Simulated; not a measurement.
# Timings for PtPd3S8: PBE, r²SCAN and more

The system is a periodic cell of composition PtPd3S8. A run at the r²SCAN level (12 atoms, 6×6×4 k mesh) finished in 6.0 min, on 4 threads of an Intel Xeon at 2.5 GHz (Skylake/Cascade Lake). Every run below took under ten minutes.

Cell: 12 atoms, space group P-1, edges of 5.486, 5.577 and 9.014 Å, angles of 90.5°, 90.4° and 90°, 22.98 Å³ per atom. Single points with forces and stress, computed with an electronic-structure code. Settings: no spin polarisation. Each one ran with 4 threads of an Intel Xeon at 2.5 GHz (Skylake/Cascade Lake).

| Method | Basis | k mesh | Gap (eV) | Pressure (GPa) | Largest force (eV/Å) | Wall time | Notes |
| --- | --- | --- | --- | --- | --- | --- | --- |
| LDA | PAW, 420 eV | 6×6×4 | 0.77 | −5.5 | 0.395 | 3.5 min | also bands on a path, DOS, populations and fields on a grid |
| PBE | PAW, 420 eV | 4×4×2 | 0.86 | 0.0 | 0.011 | 15 s |  |
| r²SCAN | PAW, 500 eV | 6×6×4 | 0.99 | −1.8 | 0.153 | 6.0 min | also bands on a path, DOS and populations |

No ratio to PBE is drawn for r²SCAN, since the runs differ in settings.

The r²SCAN run was launched with `dft run input.yaml --threads 4 --pin off --max-ram 8192MiB --backend cpu --events-out ev --progress --plain --runs-dir out`.

Times are wall-clock times, each measured once on a host shared with other jobs, which makes it rough. The program was a development build of December 2026, and later builds may differ in speed. Gaps are read on the k mesh, which can miss the band edges. Results belong to these settings; their convergence is not shown here.
